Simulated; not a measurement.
# C3H2Na at 2 levels of theory: results, times and hardware

C3H2Na has 6 atoms, and is taken here with a charge of −1 and with spin multiplicity 1. A run at the CCSD(T)/def2-SVPD level (94 basis functions) took 11 s, on 1 thread of an Intel Xeon 6975P-C (Granite Rapids).

Neighbour distances: Na–C 2.28 to 2.51 Å, C–C 1.26 to 1.44 Å, C–H 1.10 Å. Single points, computed with an electronic-structure code. Each run used 1 thread of an Intel Xeon 6975P-C (Granite Rapids).

| Method | Basis | Energy (hartree) | Correlation energy (hartree) | Wall time | Notes |
| --- | --- | --- | --- | --- | --- |
| MP2 | def2-TZVPPD (180 functions) | −277.19122 | −0.67427 | 6.3 s | 4 frozen orbitals |
| CCSD(T) | def2-SVPD (94 functions) | −276.81519 | −0.48365 | 11 s | 4 frozen orbitals |

No ratio is drawn from the two times, since the runs differ in settings.

The CCSD(T)/def2-SVPD run was launched with `dft run input.yaml --threads 1 --pin off --max-ram 2610MiB --events-out events.jsonl --progress --plain --runs-dir runs`.

Each time is the wall time of a single run on a shared host, where other jobs can slow it. The times of the program are those of a development build of December 2026. Unless noted, its times include a search for a lower state from other starts. The results hold for the settings shown, and need not be converged.
